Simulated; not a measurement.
SrHfO3: results and run times by method

The system is a crystal of composition SrHfO3. A run at the HSE06 level (10 atoms, 4×4×4 k mesh) took 2.6 min, on 4 threads of an Arm Neoverse V2. Every run below took under five minutes.

Cell: 10 atoms, space group I4/mcm, edges of 5.804 Å, angles of 120.7°, 120.7° and 88.8°, 13.68 Å³ per atom. Single points with forces, stress and bands on a path, computed with an electronic-structure code. Settings: no spin polarisation. Hardware for each run: 4 threads of an Arm Neoverse V2.

Method  Basis        k mesh  Gap (eV)  Pressure (GPa)  Largest force (eV/Å)  Wall time  Notes
PBE     PAW, 420 eV  6×6×6   4.17      3.9             0.088                 11 s
r²SCAN  PAW, 500 eV  6×6×6   4.70      0.0             0.000                 13 s       also fields on a grid
HSE06   PAW, 420 eV  4×4×4   5.72      0.1             0.006                 2.6 min
PBE0    PAW, 420 eV  4×4×4   6.49      0.1             0.009                 2.6 min

No ratio to PBE is drawn for r²SCAN, HSE06 or PBE0, since the runs differ in settings.

Starting cell: 10 atoms, space group I4/mcm, edges of 5.847 Å, angles of 120.7°, 120.7° and 88.9°, 13.99 Å³ per atom. Relaxations of cell and atoms, computed with an electronic-structure code. Settings: a 6×6×6 k mesh; no spin polarisation.

Method  Basis        Relaxed volume (Å³/atom)  Gap (eV)  Wall time  Hardware                                             Notes
PBE     PAW, 420 eV  13.99                     4.12      62 s       1 thread, Intel Xeon Platinum 8259CL (Cascade Lake)  also fields on a grid
r²SCAN  PAW, 500 eV  13.68                     4.70      49 s       4 threads, Arm Neoverse V2

No ratio is drawn from the two times, since the runs differ in hardware and settings.

The HSE06 run was launched with:
    dft run input.yaml --threads 4 --pin off --max-ram 7372MiB --backend cpu --events-out ev --progress --plain --runs-dir out

Times are wall-clock times, each measured once on a host shared with other jobs, which makes it rough. The program was a development build of December 2026, and later builds may differ in speed. Gaps are read on the k mesh, which can miss the band edges. The results hold for the settings shown, and need not be converged.
